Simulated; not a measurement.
Timings for Ge2H3Br: HF and r²SCAN

Ge2H3Br has 6 atoms, and is taken here as neutral and with spin multiplicity 1. A run at the r²SCAN-D4/def2-SVP level (111 basis functions) finished in 2.0 s, on 2 threads of an Intel Xeon Platinum 8259CL (Cascade Lake). Every run below took under ten seconds.

Neighbour distances: Ge–Br 2.52 Å, Ge–H 1.64 to 1.83 Å. Single points, run with an electronic-structure code. Each run used 2 threads of an Intel Xeon Platinum 8259CL (Cascade Lake).

Method     Basis                     Energy (hartree)  HOMO–LUMO gap (eV)  Wall time  Notes
r²SCAN-D4  def2-SVP (111 functions)  −6729.11052       3.57                2.0 s      no search from other starts
HF         STO-3G (57 functions)     −6649.84972       –                   0.50 s

No cost ratio is given, since the runs differ in settings.

The r²SCAN-D4/def2-SVP run was launched with:
    dft run input.yaml --threads 2 --pin off --max-ram 4350MiB --events-out events.jsonl --progress --plain --runs-dir runs

Each time is the wall time of a single run on a shared host, where other jobs can slow it. The times of the program are those of a development build of December 2026. Unless noted, its times include a search for a lower state from other starts. Results belong to these settings; their convergence is not shown here.
